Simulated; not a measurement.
# C2H10NO2SiY at 11 levels of theory: results, times and hardware

C2H10NO2SiY has 17 atoms, and is taken here as neutral and with spin multiplicity 1. A run at the CCSD(T)/def2-TZVPP level (393 basis functions) finished in 36 s, on one NVIDIA H100 GPU and 2 threads of an AMD EPYC 7R13 (Zen 3). Every run below took under a minute.

Neighbour distances include: Y–Si 3.69 Å, Y–O 2.03 to 2.07 Å, Y–N 2.14 Å, Y–C 3.16 to 3.21 Å. Single points, run with an electronic-structure code. Settings: core potential. Each run used one NVIDIA H100 GPU and 2 threads of an AMD EPYC 7R13 (Zen 3).

| Method | Basis | Energy (hartree) | Correlation energy (hartree) | HOMO–LUMO gap (eV) | Dipole (D) | Wall time | Notes |
| --- | --- | --- | --- | --- | --- | --- | --- |
| BLYP-D4 | def2-TZVPP (393 functions) | −615.47239 | – | 2.29 | – | 3.3 s |  |
| revPBE-D4 | def2-TZVPP (393 functions) | −615.47912 | – | 2.47 | – | 2.6 s |  |
| B97M-V | def2-TZVPP (393 functions) | −615.45652 | – | 2.78 | – | 3.6 s |  |
| r²SCAN-D4 | def2-TZVPP (393 functions) | −615.40974 | – | 3.03 | 1.93 | 3.4 s | also forces |
| CAM-B3LYP-D4 | def2-TZVPP (393 functions) | −615.44194 | – | 6.36 | – | 8.0 s |  |
| HSE06-D4 | def2-TZVPP (393 functions) | −615.09602 | – | 3.58 | – | 3.9 s |  |
| PBE0-D4 | def2-TZVPP (393 functions) | −615.11964 | – | 4.34 | – | 2.4 s |  |
| B2PLYP | def2-TZVPP (393 functions) | −615.15944 | – | – | – | 5.5 s | 10 frozen orbitals |
| MP2 | def2-QZVPP (736 functions) | −614.48911 | −1.57254 | – | – | 15 s | 10 frozen orbitals |
| RPA@PBE | def2-TZVPP (393 functions) | −615.10123 | −2.30740 | – | – | 11 s | 10 frozen orbitals |
| CCSD(T) | def2-TZVPP (393 functions) | −614.43145 | −1.54228 | – | – | 36 s | 10 frozen orbitals |

No ratio to BLYP-D4/def2-TZVPP is drawn for the higher levels, because of different settings or a GPU on a shared host. A busy host probably lengthened the run of RPA@PBE/def2-TZVPP.

The CCSD(T)/def2-TZVPP run was launched with `dft run in.yaml --threads 2 --pin off --events-out ev --progress --plain --max-ram 22528MiB --backend cuda --devices 0, --max-vram 18GiB`.

Each time is the wall time of a single run on a host shared with other jobs, which makes it rough. Other jobs may have used the GPU too. The program was a development build of December 2026, and later builds may differ in speed. Unless noted, its times include a search for a lower state from other starts. Results belong to these settings; their convergence is not shown here.
